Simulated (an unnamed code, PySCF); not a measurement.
# How long does CCSD(T) take for C2H6N?

C2H6N has 9 atoms, and is taken here with a charge of −1 and with spin multiplicity 1. A run at the CCSD(T)/def2-TZVPPD level (213 basis functions) took 60 s in the unnamed code, on 2 threads of an Arm Neoverse V2.

Neighbour distances: C–N 1.44 to 1.46 Å, N–H 1.02 Å, C–H 1.10 to 1.11 Å. Single points, run with the unnamed code. Settings: def2-TZVPPD (213 functions). Hardware for each run: 2 threads of an Arm Neoverse V2.

| Method | Energy (hartree) | Correlation energy (hartree) | HOMO–LUMO gap (eV) | Wall time | Notes |
| --- | --- | --- | --- | --- | --- |
| PBE-D4 | −134.36718 | – | – | 2.2 s |  |
| r²SCAN-D4 | −134.45368 | – | – | 3.4 s |  |
| B3LYP-D4 | −134.55839 | – | – | 2.7 s |  |
| PBE0-D4 | −134.37641 | – | 2.71 | 2.4 s |  |
| ωB97M-V | −134.46422 | – | – | 8.0 s |  |
| CCSD(T) | −134.25453 | −0.65109 | – | 60 s | 3 frozen orbitals |

With matching settings and hardware, r²SCAN-D4 took about 1.6 times as long as PBE-D4, ωB97M-V about 3.7 times and CCSD(T) about 28 times. The highest filled level lies above zero in at least one run, where the extra charge is then held only by the finite basis.

Another geometry was used too. Neighbour distances: C–N 1.44 to 1.45 Å, N–H 1.03 Å, C–H 1.10 to 1.12 Å. Single points, computed with PySCF 2.14.0 (with in-house routines). Settings: ma-def2-TZVP (141 functions); density fitting. Each run used 1 thread of an Arm Neoverse N1.

| Method | Energy (hartree) | HOMO–LUMO gap (eV) |
| --- | --- | --- |
| LDA | −133.33840 | 0.96 |
| M06-L | −134.50900 | 1.28 |
| HF | −133.60094 | 5.28 |
| PBE0-D3(BJ) | −134.37560 | 2.04 |

The highest filled level lies above zero in at least one run, where the extra charge is then held only by the finite basis.

The CCSD(T)/def2-TZVPPD run was launched with `dft run in.yaml --threads 2 --pin off --events-out ev --progress --plain --max-ram 4352MiB`.

Times are wall-clock times, each measured once on a host shared with other jobs, which makes it rough. The unnamed code was a development build of December 2026, and later builds may differ in speed. Unless noted, its times include a search for a lower state from other starts. Results belong to these settings; their convergence is not shown here.
